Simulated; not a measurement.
# How long does CCSD(T) take for C4H8OS2Si?

C4H8OS2Si (SMILES CC1(C=O)CS[SiH2]S1) has 16 atoms, and is taken here as neutral and with spin multiplicity 1. A run at the CCSD(T)/def2-SVP level (164 basis functions) took 41 s, on 4 threads of an Arm Neoverse V2. Every run below took under a minute.

Neighbour distances include: Si–S 2.14 to 2.15 Å, C–S 1.83 to 1.87 Å, C–O 1.20 Å, C–C 1.52 Å. Single points, computed with an electronic-structure code. Each run used 4 threads of an Arm Neoverse V2.

| Method | Basis | Energy (hartree) | Correlation energy (hartree) | Wall time | Notes |
| --- | --- | --- | --- | --- | --- |
| MP2 | def2-TZVPP (393 functions) | −1316.51737 | −1.36690 | 12 s | 20 frozen orbitals |
| CCSD(T) | def2-SVP (164 functions) | −1315.71148 | −1.20254 | 41 s | 20 frozen orbitals |

No cost ratio is given, since the runs differ in settings.

Another geometry was used too. Neighbour distances include: Si–S 2.14 to 2.15 Å, C–S 1.82 to 1.86 Å, C–O 1.20 Å, C–C 1.51 to 1.52 Å. Single point, run with an electronic-structure code. Settings: def2-SVP (164 functions); no search from other starts. r²SCAN-D4 took 2.6 s on 4 threads of an Arm Neoverse V2. Result: energy −1317.66345 hartree.

The CCSD(T)/def2-SVP run was launched with `dft run input.yaml --threads 4 --pin off --max-ram 7830MiB --events-out events.jsonl --progress --plain --runs-dir runs`.

Times are wall-clock times, each measured once on a shared host, where other jobs can slow it. The program was a development build of December 2026, and later builds may differ in speed. Unless noted, its times include a search for a lower state from other starts. Results belong to these settings; their convergence is not shown here.
